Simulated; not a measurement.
# Timings for LuN: PBE, HSE06 and more

The system is a crystal of composition LuN. A run at the HSE06 level (4 atoms, 6×6×6 k mesh) needed 85 s, on 2 threads of an Arm Neoverse V2.

Cell: 4 atoms, space group P4/nmm, edges of 4.188, 4.188 and 3.444 Å, angles of 90°, 15.10 Å³ per atom. Single points with forces, stress, populations and fields on a grid, computed with an electronic-structure code. Settings: no spin polarisation. Each one ran with 2 threads of an Arm Neoverse V2.
- PBE (plane waves to 420 eV with PAW; 8×8×10 mesh; also bands on a path, DOS and Bader charges): 36 s; no gap, pressure 0.0 GPa, largest force 0.001 eV/Å
- r²SCAN (plane waves to 500 eV with PAW; 8×8×10 mesh): 20 s; gap 0.40 eV, pressure −3.0 GPa, largest force 0.091 eV/Å
- HSE06 (plane waves to 420 eV with PAW; 6×6×6 mesh): 85 s; gap 0.94 eV, pressure −1.5 GPa, largest force 0.016 eV/Å

No ratio to PBE is drawn for r²SCAN or HSE06, since the runs differ in settings.

The HSE06 run was launched with `dft run input.yaml --threads 2 --pin off --max-ram 2662MiB --backend cpu --events-out ev --progress --plain --runs-dir out`.

Each time is the wall time of a single run on a host shared with other jobs, which makes it rough. The times of the program are those of a development build of December 2026. Gaps are read on the k mesh, which can miss the band edges. The results hold for the settings shown, and need not be converged.
